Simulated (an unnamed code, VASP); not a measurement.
Timings for CaV2Si2: r²SCANh

The system is a crystal of composition CaV2Si2. A run at the r²SCANh level (10 atoms, 6×6×2 k mesh) took 3.8 min in the unnamed code, on 2 threads of an Intel Xeon 6975P-C (Granite Rapids).

Cell: 10 atoms, space group P6_3/mmc, edges of 2.893, 2.893 and 22.905 Å, angles of 90°, 90° and 60°, 16.60 Å³ per atom. Single point with forces and stress, computed with VASP 6.6.1. Settings: plane waves to 550 eV with PAW (Ca_sv, Si, V_sv); a 10×10×2 k mesh; no spin polarisation; r²SCAN. Result: no gap, pressure 0.2 GPa, largest force 0.044 eV/Å.

Another cell: 10 atoms, space group P6_3/mmc, edges of 3.704, 3.704 and 16.032 Å, angles of 90°, 90° and 60°, 19.05 Å³ per atom. Single point with forces, stress, DOS, Bader charges, populations and fields on a grid, run with the unnamed code. Settings: plane waves to 500 eV with PAW; a 6×6×2 k mesh; no spin polarisation. r²SCANh took 3.8 min on 2 threads of an Intel Xeon 6975P-C (Granite Rapids). Result: no gap, pressure 5.0 GPa, largest force 1.585 eV/Å.

The forces show that the atoms are well away from equilibrium.

The r²SCANh run was launched with:
    dft run input.yaml --threads 2 --pin off --max-ram 5632MiB --backend cpu --events-out ev --progress --plain --runs-dir out

Each time is the wall time of a single run on a host shared with other jobs, which makes it rough. The unnamed code was a development build of December 2026, and later builds may differ in speed. Results belong to these settings; their convergence is not shown here.
